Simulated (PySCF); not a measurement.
# The cost of calculations on C4H9O2

C4H9O2 (SMILES COCC(C)[O-]) has 15 atoms, and is taken here with a charge of −1 and with spin multiplicity 1. An NMR calculation at the PBE0/pcSseg-1 level (147 basis functions) finished in 15 s in PySCF, on 1 thread of an Arm Neoverse V2. Every run below took under a minute.

Neighbour distances: C–O 1.31 to 1.42 Å, C–C 1.57 to 1.58 Å, C–H 1.09 to 1.15 Å. NMR calculations, run with PySCF 2.14.0 (with in-house routines). Settings: density fitting. Each run used 1 thread of an Arm Neoverse V2.

| Method | Basis | Mean C shielding (ppm) | Mean H shielding (ppm) | HOMO–LUMO gap (eV) | Wall time | Notes |
| --- | --- | --- | --- | --- | --- | --- |
| PW91 | pcSseg-0 (72 functions) | 120.7 | 30.01 | 3.76 | 7.3 s |  |
| PBE0 | pcSseg-1 (147 functions) | 120.7 | 28.65 | 5.68 | 15 s | also field gradients |

No cost ratio is given, since the runs differ in settings.

Times are wall-clock times, each measured once on a shared host, where other jobs can slow it. Results belong to these settings; their convergence is not shown here.
